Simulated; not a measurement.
# What PBE0 and CCSD(T) cost for GaSnHSO

GaSnHSO has 5 atoms, and is taken here as neutral and with spin multiplicity 1. A run at the CCSD(T)/def2-SVP level (95 basis functions) needed 15 s, on 1 thread of an Arm Neoverse V1. Every run below took under a minute.

Neighbour distances include: Sn–S 2.35 Å, Sn–O 2.13 Å, Ga–S 2.51 Å, Ga–O 2.11 Å. Single points, run with an electronic-structure code. Settings: core potential. Each run used 1 thread of an Arm Neoverse V1.

| Method | Basis | Energy (hartree) | Correlation energy (hartree) | HOMO–LUMO gap (eV) | Dipole (D) | Wall time | Notes |
| --- | --- | --- | --- | --- | --- | --- | --- |
| PBE0 | def2-TZVPD (205 functions) | −2612.87549 | – | 3.35 | 4.10 | 18 s | also forces |
| MP2 | def2-TZVPP (185 functions) | −2610.66579 | −0.92528 | – | – | 12 s | 19 frozen orbitals |
| CCSD(T) | def2-SVP (95 functions) | −2609.88984 | −0.63897 | – | – | 15 s | 19 frozen orbitals |

No ratio to PBE0/def2-TZVPD is drawn for MP2/def2-TZVPP or CCSD(T)/def2-SVP, since the runs differ in settings.

The CCSD(T)/def2-SVP run was launched with `dft run input.yaml --threads 1 --pin off --max-ram 2610MiB --events-out events.jsonl --progress --plain --runs-dir runs`.

Each time is the wall time of a single run on a shared host, where other jobs can slow it. The program was a development build of December 2026, and later builds may differ in speed. Unless noted, its times include a search for a lower state from other starts. Results belong to these settings; their convergence is not shown here.
